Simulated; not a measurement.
# How long does PBE0 take for TiN3H6?

TiN3H6 has 10 atoms, and is taken here with a charge of +1 and with spin multiplicity 3, which need not be its ground state. A run at the PBE0-D4/def2-TZVP level (174 basis functions) took 6.0 s, on 4 threads of an Arm Neoverse V1.

Neighbour distances: Ti–N 1.89 Å, N–H 1.02 Å. Single points, run with an electronic-structure code. Settings: def2-TZVP (174 functions); unrestricted; no search from other starts. Hardware for each run: 4 threads of an Arm Neoverse V1.
- LDA (started from an earlier run): 1.8 s; energy −1013.75654 hartree
- PBE-D4 (started from an earlier run): 3.4 s; energy −1016.76063 hartree
- PBE0-D4: 6.0 s; energy −1016.76312 hartree

No ratio to PBE-D4 is drawn for PBE0-D4, since the runs differ in settings.

The PBE0-D4 run was launched with `dft run in.yaml --threads 4 --pin off --events-out ev --progress --plain --max-ram 4787MiB`.

Each time is the wall time of a single run on a host shared with other jobs, which makes it rough. The program was a development build of December 2026, and later builds may differ in speed. The results hold for the settings shown, and need not be converged.
